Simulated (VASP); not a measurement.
H2O at 2 levels of theory: results, times and hardware

The system is a periodic cell of composition H2O. A run at the r²SCAN level (3 atoms, 1×1×1 k mesh) needed 2.5 min in VASP, with 1 MPI rank on an AMD EPYC (Zen 5). Every run below took under five minutes.

Cell: 3 atoms, edges of 9.000, 9.500 and 10.000 Å, angles of 90°. Single point with forces and stress, run with VASP 6.6.1. Settings: plane waves to 520 eV with PAW (H, O); a 1×1×1 k mesh; no spin polarisation. PBE took 50 s with 1 MPI rank on an Intel Xeon Platinum 8259CL (Cascade Lake). Result: gap 6.10 eV, largest force 0.078 eV/Å.

Another structure of this composition: 3 atoms, edges of 9.000, 9.270 and 9.540 Å, angles of 90°. Single point with forces, stress and fields on a grid, computed with VASP 6.6.1. Settings: plane waves to 580 eV with PAW (H, O); a 1×1×1 k mesh; no spin polarisation. r²SCAN took 2.5 min with 1 MPI rank on an AMD EPYC (Zen 5). Result: gap 7.11 eV, largest force 0.192 eV/Å.

The time of r²SCAN includes a first step with PBE, which took 33 s.

Each step of the r²SCAN run was launched with:
    mpirun -np 1 vasp_gam > vasp.out

Each time is the wall time of a single run on a shared host, where other jobs can slow it. Gaps lie between the cell's highest filled and lowest empty level on the k mesh. The results hold for the settings shown, and need not be converged.
